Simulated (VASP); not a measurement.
# The cost of calculations on Al9BSi2O19

The system is a periodic cell of composition Al9BSi2O19. A run at the r²SCAN level (31 atoms, 4×4×3 k mesh) finished in 4.9 min in VASP, on one NVIDIA H100 GPU and 4 MPI ranks on an AMD EPYC 7R13 (Zen 3).

Cell: 31 atoms, space group Cm, edges of 8.120, 8.120 and 7.676 Å, angles of 92.2°, 92.2° and 41.8°, 10.87 Å³ per atom. Single points with forces, stress and field gradients, computed with VASP 6.6.1. Settings: a 4×4×3 k mesh; no spin polarisation.
- PBE (plane waves to 520 eV with PAW (Al, B, O, Si)): 1.8 min on one NVIDIA H100 GPU and 1 MPI rank on an AMD EPYC 7R13 (Zen 3); gap 4.79 eV, pressure 0.0 GPa, largest force 0.197 eV/Å
- r²SCAN (plane waves to 580 eV with PAW (Al, B, O, Si)): 4.9 min on one NVIDIA H100 GPU and 4 MPI ranks on an AMD EPYC 7R13 (Zen 3); gap 5.46 eV, pressure −6.0 GPa, largest force 0.335 eV/Å

No ratio is drawn from the two times, since the runs differ in hardware and settings. The time of r²SCAN includes a first step with PBE, which took 2.2 min. A busy host probably lengthened the runs of PBE and r²SCAN.

Each step of the r²SCAN run was launched with `mpirun -np 4 vasp_std > vasp.out`.

Each time is the wall time of a single run on a host shared with other jobs, which makes it rough. Other jobs may have used the GPU too. Gaps are read on the k mesh, which can miss the band edges. Results belong to these settings; their convergence is not shown here.
